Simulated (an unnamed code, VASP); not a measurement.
# The cost of calculations on LaRe2Zn2

The system is a crystal of composition LaRe2Zn2. A relaxation of cell and atoms at the r²SCAN level (5 atoms, 5×5×5 k mesh) finished in 51 min in VASP, with 1 MPI rank on an Intel Xeon 6975P-C (Granite Rapids).

Starting cell: 5 atoms, space group I4/mmm, edges of 4.253, 4.253 and 6.232 Å, angles of 70°, 70° and 90°, 19.75 Å³ per atom. Relaxation of cell and atoms, computed with VASP 6.6.1. Settings: plane waves to 600 eV with PAW (La, Re, Zn); a 5×5×5 k mesh; no spin polarisation. r²SCAN took 51 min with 1 MPI rank on an Intel Xeon 6975P-C (Granite Rapids). Result: relaxed volume 18.25 Å³/atom, no gap.

The time of r²SCAN includes a first step with PBE, which took 2.0 min.

Starting cell: 5 atoms, space group I4/mmm, edges of 4.291, 4.291 and 6.286 Å, angles of 70°, 70° and 90°, 20.27 Å³ per atom. Relaxation of cell and atoms, computed with the unnamed code. Further output: fields on a grid. Settings: plane waves to 420 eV with PAW; a 5×5×5 k mesh; no spin polarisation; PBE. Result: relaxed volume 18.53 Å³/atom, no gap.

Each step of the r²SCAN run was launched with `mpirun -np 1 vasp_std > vasp.out`.

Each time is the wall time of a single run on a shared host, where other jobs can slow it. Results belong to these settings; their convergence is not shown here.
